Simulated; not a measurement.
# The cost of calculations on BaPdS2

The system is a crystal of composition BaPdS2. A run at the HSE06 level (8 atoms, 4×4×4 k mesh) took 4.8 min, on 4 threads of an Arm Neoverse V1. Every run below took under ten minutes.

Cell: 8 atoms, space group Cmcm, edges of 6.354, 6.354 and 5.652 Å, angles of 90°, 90° and 115°, 25.86 Å³ per atom. Single points with forces, stress and bands on a path, computed with an electronic-structure code. Settings: a 4×4×4 k mesh; no spin polarisation. Each one ran with 4 threads of an Arm Neoverse V1.

| Method | Basis | Gap (eV) | Pressure (GPa) | Largest force (eV/Å) | Wall time | Notes |
| --- | --- | --- | --- | --- | --- | --- |
| PBE | PAW, 420 eV | 0.26 | 0.7 | 0.092 | 12 s |  |
| r²SCAN | PAW, 500 eV | 0.43 | 0.0 | 0.001 | 11 s |  |
| HSE06 | PAW, 420 eV | 1.31 | −0.5 | 0.213 | 4.8 min | also fields on a grid |
| PBE0 | PAW, 420 eV | 2.02 | −0.5 | 0.211 | 4.9 min |  |

No ratio to PBE is drawn for r²SCAN, HSE06 or PBE0, since the runs differ in settings. The gap is 1.05 eV wider with HSE06 than with PBE.

Starting cell: 8 atoms, space group Cmcm, edges of 6.352, 6.352 and 5.723 Å, angles of 90°, 90° and 114.8°, 26.20 Å³ per atom. Relaxation of cell and atoms, run with an electronic-structure code. Settings: plane waves to 500 eV with PAW; a 4×4×4 k mesh; no spin polarisation. r²SCAN took 44 s on 4 threads of an Arm Neoverse V1. Result: relaxed volume 25.86 Å³/atom, gap 0.43 eV.

The HSE06 run was launched with `dft run input.yaml --threads 4 --pin off --max-ram 5529MiB --backend cpu --events-out ev --progress --plain --runs-dir out`.

Times are wall-clock times, each measured once on a host shared with other jobs, which makes it rough. The program was a development build of December 2026, and later builds may differ in speed. Gaps are read on the k mesh, which can miss the band edges. The results hold for the settings shown, and need not be converged.
